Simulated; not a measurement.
The cost of calculations on GeSiH4Cl

GeSiH4Cl (SMILES [SiH3][GeH][Cl]) has 7 atoms, and is taken here as neutral and with spin multiplicity 2. A run at the CCSD(T)/def2-TZVPP level (188 basis functions) needed 1.9 min, on 4 threads of an Arm Neoverse V2. Every run below took under five minutes.

Neighbour distances: Ge–Cl 2.17 Å, Ge–Si 2.39 Å, Ge–H 1.55 Å, Si–H 1.48 to 1.49 Å. Single points, run with an electronic-structure code. Settings: unrestricted. Each one ran with 4 threads of an Arm Neoverse V2.

Method      Basis                        Energy (hartree)  Correlation energy (hartree)  Dipole (D)  Wall time  Notes
BLYP-D4     def2-TZVPP (188 functions)   −2829.18400       –                             –           1.9 s
revPBE-D4   def2-TZVPP (188 functions)   −2828.83951       –                             –           1.9 s
B97M-V      def2-TZVPP (188 functions)   −2828.54553       –                             –           8.0 s
r²SCAN-D4   def2-TZVPP (188 functions)   −2829.06328       –                             1.98        4.7 s      also forces
HSE06-D4    def2-TZVPP (188 functions)   −2828.58125       –                             –           3.1 s
PBE0-D4     def2-TZVPP (188 functions)   −2828.59552       –                             –           2.8 s
r²SCANh-D4  def2-TZVPP (188 functions)   −2829.05284       –                             –           5.5 s
B2PLYP      def2-TZVPP (188 functions)   −2828.50249       –                             –           3.9 s      19 frozen orbitals
MP2         aug-cc-pVTZ (251 functions)  −2826.72406       −0.50222                      –           15 s       19 frozen orbitals; also forces
RPA@PBE     def2-TZVPP (188 functions)   −2827.06501       −0.95486                      –           3.1 s      19 frozen orbitals
CCSD(T)     def2-TZVPP (188 functions)   −2826.78739       −0.61675                      –           1.9 min    19 frozen orbitals

No ratio to BLYP-D4/def2-TZVPP is drawn for the higher levels, because of different settings or searches for a lower state.

The CCSD(T)/def2-TZVPP run was launched with:
    dft run in.yaml --threads 4 --pin off --events-out ev --progress --plain --max-ram 10444MiB

Times are wall-clock times, each measured once on a shared host, where other jobs can slow it. The times of the program are those of a development build of December 2026. Unless noted, its times include a search for a lower state from other starts. Results belong to these settings; their convergence is not shown here.
